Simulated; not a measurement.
What HF and r²SCAN cost for ZnB2Si

ZnB2Si has 4 atoms, and is taken here as neutral and with spin multiplicity 1. A run at the r²SCAN-D4/def2-SVP level (77 basis functions) took 5.4 s, on 1 thread of an Intel Xeon at 2.5 GHz (Skylake/Cascade Lake). Every run below took under a minute.

Neighbour distances: Zn–B 1.94 Å, B–Si 1.85 Å, B–B 1.44 Å. Single points, computed with an electronic-structure code. Each run used 1 thread of an Intel Xeon at 2.5 GHz (Skylake/Cascade Lake).

Method     Basis                    Energy (hartree)  Wall time  Notes
r²SCAN-D4  def2-SVP (77 functions)  −2117.89823       5.4 s      no search from other starts
HF         STO-3G (37 functions)    −2091.35884       20 s

No ratio is drawn from the two times, since the runs differ in settings.

The r²SCAN-D4/def2-SVP run was launched with:
    dft run input.yaml --threads 1 --pin off --max-ram 2610MiB --events-out events.jsonl --progress --plain --runs-dir runs

Times are wall-clock times, each measured once on a shared host, where other jobs can slow it. The times of the program are those of a development build of December 2026. Unless noted, its times include a search for a lower state from other starts. The results hold for the settings shown, and need not be converged.
